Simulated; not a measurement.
The cost of calculations on C2H4FNaSi

C2H4FNaSi has 9 atoms, and is taken here as neutral and with spin multiplicity 1. A run at the r²SCAN-D4/def2-SVP level (95 basis functions) took 2.3 s, on 2 threads of an Intel Xeon at 2.7 GHz.

Neighbour distances include: Na–Si 3.22 Å, Si–F 1.68 Å, Si–C 1.77 to 1.83 Å, Na–C 2.38 Å. Single points, computed with an electronic-structure code. Each run used 2 threads of an Intel Xeon at 2.7 GHz.

Method     Basis                    Energy (hartree)  Wall time  Notes
r²SCAN-D4  def2-SVP (95 functions)  −629.81330        2.3 s      no search from other starts
HF         STO-3G (37 functions)    −620.50308        0.31 s

No ratio is drawn from the two times, since the runs differ in settings.

The r²SCAN-D4/def2-SVP run was launched with:
    dft run input.yaml --threads 2 --pin off --max-ram 4350MiB --events-out events.jsonl --progress --plain --runs-dir runs

Times are wall-clock times, each measured once on a shared host, where other jobs can slow it. The times of the program are those of a development build of December 2026. Unless noted, its times include a search for a lower state from other starts. Results belong to these settings; their convergence is not shown here.
